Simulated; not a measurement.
# What PBE and CCSD(T) cost for AgSbH3

AgSbH3 (SMILES [Ag+].[SbH3]) has 5 atoms, and is taken here with a charge of +1 and with spin multiplicity 1. A run at the CCSD(T)/def2-TZVPPD level (163 basis functions) finished in 44 s, on 4 threads of an AMD EPYC 7R43 (Zen 3). Every run below took under a minute.

Neighbour distances: Sb–H 1.68 Å. No bond of normal length joins Ag and SbH3, which come within 3.96 Å. Single points, run with an electronic-structure code. Settings: def2-TZVPPD (163 functions); core potential. Each one ran with 4 threads of an AMD EPYC 7R43 (Zen 3).
- PBE-D4: 1.5 s; energy −388.74279 hartree
- r²SCAN-D4: 2.1 s; energy −388.87798 hartree
- B3LYP-D4: 1.6 s; energy −388.88912 hartree
- PBE0-D4: 1.4 s; energy −388.74433 hartree, HOMO–LUMO gap 2.87 eV
- ωB97M-V: 4.7 s; energy −388.62761 hartree
- CCSD(T) (4 frozen orbitals): 44 s; energy −387.87838 hartree, correlation energy −0.99604 hartree

At the same numerical settings on the same kind of machine, r²SCAN-D4 took about 1.4 times as long as PBE-D4, ωB97M-V about 3.2 times and CCSD(T) about 30 times.

The CCSD(T) run was launched with `dft run in.yaml --threads 4 --pin off --events-out ev --progress --plain --max-ram 9574MiB`.

Times are wall-clock times, each measured once on a shared host, where other jobs can slow it. The times of the program are those of a development build of December 2026. Unless noted, its times include a search for a lower state from other starts. Results belong to these settings; their convergence is not shown here.
